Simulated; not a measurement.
The cost of calculations on CH3AlClN

CH3AlClN has 7 atoms, and is taken here with a charge of +1 and with spin multiplicity 2. A run at the CCSD(T)/def2-TZVPP level (188 basis functions) finished in 2.5 min, on 2 threads of an AMD EPYC 9R45 (Zen 5). Every run below took under five minutes.

Neighbour distances include: Al–Cl 2.07 Å, Al–N 1.71 Å, Al–C 1.90 Å, C–N 1.52 Å. Single points, computed with an electronic-structure code. Settings: unrestricted. Each one ran with 2 threads of an AMD EPYC 9R45 (Zen 5).

Method     Basis                       Energy (hartree)  Correlation energy (hartree)  Wall time  Notes
PBE-D4     def2-TZVPP (188 functions)  −796.61839        –                             4.8 s
r²SCAN-D4  def2-TZVPP (188 functions)  −796.95116        –                             6.5 s
B3LYP-D4   def2-TZVPP (188 functions)  −797.10007        –                             3.2 s
PBE0-D4    def2-TZVPP (188 functions)  −796.68351        –                             3.0 s
ωB97M-V    def2-TZVPP (188 functions)  −796.97878        –                             15 s
B2PLYP     def2-TZVPP (188 functions)  −796.73073        –                             7.5 s      12 frozen orbitals
MP2        def2-QZVPP (344 functions)  −795.93607        −0.62202                      20 s       12 frozen orbitals
CCSD(T)    def2-TZVPP (188 functions)  −795.93513        −0.64482                      2.5 min    12 frozen orbitals

No ratio to PBE-D4/def2-TZVPP is drawn for the higher levels, because of different settings or searches for a lower state.

The CCSD(T)/def2-TZVPP run was launched with:
    dft run in.yaml --threads 2 --pin off --events-out ev --progress --plain --max-ram 4352MiB

Times are wall-clock times, each measured once on a shared host, where other jobs can slow it. The program was a development build of December 2026, and later builds may differ in speed. Unless noted, its times include a search for a lower state from other starts. Results belong to these settings; their convergence is not shown here.
